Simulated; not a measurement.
What PBE and G₀W₀@PBE cost for Al2BiAs

The system is a crystal of composition Al2BiAs. A run at the G₀W₀@PBE level (4 atoms, 4×4×2 k mesh) finished in 20 min, on 2 threads of an Arm Neoverse V2.

Cell: 4 atoms, space group P-4m2, edges of 4.250, 4.250 and 6.028 Å, angles of 90°, 27.22 Å³ per atom. Single points, run with an electronic-structure code. Settings: no spin polarisation.

Method       Basis        k mesh  Gap (eV)  Pressure (GPa)  Largest force (eV/Å)  Wall time  Hardware                    Notes
PBE          PAW, 420 eV  4×4×4   0.15      1.6             0.038                 2.4 s      4 threads, Arm Neoverse N1  also forces and stress
r²SCAN       PAW, 500 eV  6×6×4   0.56      0.0             0.003                 11 s       2 threads, Arm Neoverse V1  also forces, stress and bands on a path
HSE06        PAW, 420 eV  4×4×2   0.79      −0.2            0.048                 31 s       4 threads, Arm Neoverse N1  also forces and stress
G₀W₀@HSE06   PAW, 420 eV  4×4×2   0.99      –               –                     8.2 min    2 threads, Arm Neoverse V2  409 empty bands; screening to 140 eV; contour deformation
G₀W₀@PBE     PAW, 420 eV  4×4×2   0.66      –               –                     20 min     2 threads, Arm Neoverse V2  752 empty bands; screening to 210 eV; contour deformation
G₀W₀@r²SCAN  PAW, 500 eV  4×4×2   0.86      –               –                     5.3 min    2 threads, Arm Neoverse V2  409 empty bands; screening to 140 eV; contour deformation

No ratio to PBE is drawn for the higher levels, since the runs differ in hardware or settings. The 0.99 eV of G₀W₀@HSE06 is a quasiparticle gap; its starting point has 0.79 eV.

The G₀W₀@PBE run was launched with:
    dft run input.yaml --threads 2 --pin off --max-ram 3686MiB --backend cpu --events-out ev --progress --plain --runs-dir out

Times are wall-clock times, each measured once on a host shared with other jobs, which makes it rough. The program was a development build of December 2026, and later builds may differ in speed. Gaps are read on the k mesh, which can miss the band edges. The results hold for the settings shown, and need not be converged.
